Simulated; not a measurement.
# C2H8OSSi: results and run times by method

C2H8OSSi (SMILES C[Si](C)(O)S) has 13 atoms, and is taken here as neutral and with spin multiplicity 3, which need not be its ground state. A run at the PBE0/def2-SVPD level (178 basis functions) took 12 s, on 2 threads of an Intel Xeon Platinum 8375C (Ice Lake). Every run below took under a minute.

Neighbour distances include: Si–S 2.17 Å, Si–O 1.67 Å, Si–C 1.86 to 1.87 Å, S–H 1.35 Å. Single point, run with an electronic-structure code. Settings: def2-SVPD (178 functions); unrestricted. PBE0 took 12 s on 2 threads of an Intel Xeon Platinum 8375C (Ice Lake). Result: energy −843.08222 hartree.

Another geometry was used too. Neighbour distances include: Si–S 2.16 Å, Si–O 1.63 Å, Si–C 1.90 Å, S–H 1.33 Å. Single point, computed with an electronic-structure code. Settings: def2-SVP (118 functions); unrestricted; no search from other starts. r²SCAN-D4 took 5.7 s on 2 threads of an Intel Xeon Platinum 8375C (Ice Lake). Result: energy −843.34217 hartree.

The PBE0/def2-SVPD run was launched with `dft run input.yaml --threads 2 --pin off --max-ram 5220MiB --events-out events.jsonl --progress --plain --runs-dir runs`.

Times are wall-clock times, each measured once on a shared host, where other jobs can slow it. The program was a development build of December 2026, and later builds may differ in speed. Unless noted, its times include a search for a lower state from other starts. Results belong to these settings; their convergence is not shown here.
